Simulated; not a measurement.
# What HF and r²SCAN cost for C3H5BrFLi

C3H5BrFLi has 11 atoms, and is taken here as neutral and with spin multiplicity 1. A run at the r²SCAN-D4/def2-SVP level (122 basis functions) needed 3.3 s, on 2 threads of an Arm Neoverse V1.

Neighbour distances include: C–Br 1.96 Å, Li–Br 2.52 Å, C–C 1.32 to 1.48 Å, Li–F 1.53 Å. Single points, computed with an electronic-structure code. Each one ran with 2 threads of an Arm Neoverse V1.
- r²SCAN-D4 (def2-SVP, 122 functions; no search from other starts): 3.3 s; energy −2798.27624 hartree
- HF (STO-3G, 48 functions): 0.46 s; energy −2765.17979 hartree

No cost ratio is given, since the runs differ in settings.

The r²SCAN-D4/def2-SVP run was launched with `dft run input.yaml --threads 2 --pin off --max-ram 4350MiB --events-out events.jsonl --progress --plain --runs-dir runs`.

Times are wall-clock times, each measured once on a host shared with other jobs, which makes it rough. The program was a development build of December 2026, and later builds may differ in speed. Unless noted, its times include a search for a lower state from other starts. Results belong to these settings; their convergence is not shown here.
